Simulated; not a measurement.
The cost of calculations on B2SiH4O

B2SiH4O has 8 atoms, and is taken here as neutral and with spin multiplicity 1. A run at the CCSD(T)/def2-TZVPP level (191 basis functions) finished in 71 s, on 2 threads of an Arm Neoverse V2. Every run below took under five minutes.

Neighbour distances include: Si–O 2.00 Å, B–Si 2.04 Å, B–B 1.52 Å, Si–H 1.49 to 1.50 Å. Single points, run with an electronic-structure code. Settings: def2-TZVPP (191 functions). Each run used 2 threads of an Arm Neoverse V2.

Method     Energy (hartree)  Correlation energy (hartree)  HOMO–LUMO gap (eV)  Wall time  Notes
PBE-D4     −416.36089        –                             –                   1.9 s
r²SCAN-D4  −416.56576        –                             –                   4.5 s
B3LYP-D4   −416.69453        –                             –                   2.9 s
PBE0-D4    −416.38598        –                             2.76                2.9 s
ωB97M-V    −416.57694        –                             –                   14 s
CCSD(T)    −415.96022        −0.67226                      –                   71 s       8 frozen orbitals

On like hardware and at like settings, r²SCAN-D4 took about 2.4 times as long as PBE-D4, ωB97M-V about 7.4 times and CCSD(T) about 37 times.

The CCSD(T) run was launched with:
    dft run in.yaml --threads 2 --pin off --events-out ev --progress --plain --max-ram 4352MiB

Times are wall-clock times, each measured once on a shared host, where other jobs can slow it. The times of the program are those of a development build of December 2026. Unless noted, its times include a search for a lower state from other starts. The results hold for the settings shown, and need not be converged.
